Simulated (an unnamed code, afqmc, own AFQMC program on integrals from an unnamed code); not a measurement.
# GaBGeH at 14 levels of theory: results, times and hardware

GaBGeH has 4 atoms, and is taken here as neutral and with spin multiplicity 4, which need not be its ground state. A run at the CCSDT(Q)/cc-pVDZ level (73 basis functions) finished in 45 s in the unnamed code, on 1 thread of an Intel Xeon at 2.6 GHz.

Neighbour distances: Ga–Ge 2.45 Å, B–Ge 1.90 Å, Ga–B 2.27 Å, B–H 1.19 Å. Single points, run with the unnamed code.

| Method | Basis | Energy (hartree) | Correlation energy (hartree) | Wall time | Hardware | Notes |
| --- | --- | --- | --- | --- | --- | --- |
| PBE | cc-pVDZ (73 functions) | −4026.49355 | – | 8.0 s | 1 thread, Intel Xeon at 2.6 GHz | unrestricted |
| B97M-V | cc-pVDZ (73 functions) | −4026.37939 | – | 21 s | 1 thread, Intel Xeon at 2.6 GHz | unrestricted |
| r²SCAN | cc-pVDZ (73 functions) | −4027.09741 | – | 23 s | 1 thread, Arm Neoverse V1 | unrestricted |
| HF | cc-pVDZ (73 functions) | −4023.72720 | – | 3.6 s | 1 thread, Intel Xeon at 2.6 GHz | unrestricted |
| B3LYP | cc-pVDZ (73 functions) | −4027.23570 | – | 4.6 s | 1 thread, Intel Xeon at 2.6 GHz | unrestricted |
| HSE06 | cc-pVDZ (73 functions) | −4026.58884 | – | 4.9 s | 1 thread, Intel Xeon at 2.6 GHz | unrestricted |
| PBE0 | cc-pVDZ (73 functions) | −4026.59016 | – | 6.0 s | 1 thread, Arm Neoverse V1 | unrestricted |
| B2PLYP | cc-pVDZ (73 functions) | −4026.26815 | – | 6.0 s | 1 thread, Intel Xeon at 2.6 GHz | 29 frozen orbitals; unrestricted |
| MP2 | cc-pVDZ (73 functions) | −4023.90851 | −0.18881 | 7.0 s | 1 thread, Intel Xeon at 2.6 GHz | 29 frozen orbitals; restricted open-shell |
| RPA@PBE | cc-pVDZ (73 functions) | −4024.04028 | −0.35245 | 14 s | 1 thread, Intel Xeon at 2.6 GHz | 29 frozen orbitals; unrestricted |
| CCSD | cc-pVDZ (73 functions) | −4023.94113 | −0.21393 | 13 s | 1 thread, Intel Xeon at 2.6 GHz | 29 frozen orbitals; unrestricted |
| CCSD(T) | cc-pVDZ (73 functions) | −4023.95114 | −0.22394 | 19 s | 1 thread, Intel Xeon at 2.6 GHz | 29 frozen orbitals; unrestricted; also forces |
| CCSD(T) | def2-TZVPP (141 functions) | −4024.06084 | −0.26353 | 58 s | 1 thread, Arm Neoverse V1 | 29 frozen orbitals; unrestricted |
| CCSDT(Q) | cc-pVDZ (73 functions) | −4023.95355 | −0.22635 | 45 s | 1 thread, Intel Xeon at 2.6 GHz | 29 frozen orbitals; unrestricted |

No ratio to PBE/cc-pVDZ is drawn for the higher levels, because of different hardware or settings or searches for a lower state. CCSDT(Q)/cc-pVDZ lies 2.41 millihartree below CCSD(T)/cc-pVDZ.

The geometry is the same as above. Single point, run with afqmc (an in-house AFQMC program). Settings: cc-pVDZ (73 functions); unrestricted; 11 correlated electrons; integrals made beforehand. AFQMC/CISD (phaseless, with the CISD trial state; statistical error 0.69 millihartree) result: energy −4023.95167 hartree.

The CCSDT(Q)/cc-pVDZ run was launched with `dft run in.yaml --threads 1 --pin off --events-out ev --progress --plain --max-ram 2393MiB`.

Each time is the wall time of a single run on a shared host, where other jobs can slow it. The unnamed code was a development build of December 2026, and later builds may differ in speed. Unless noted, its times include a search for a lower state from other starts. The results hold for the settings shown, and need not be converged.
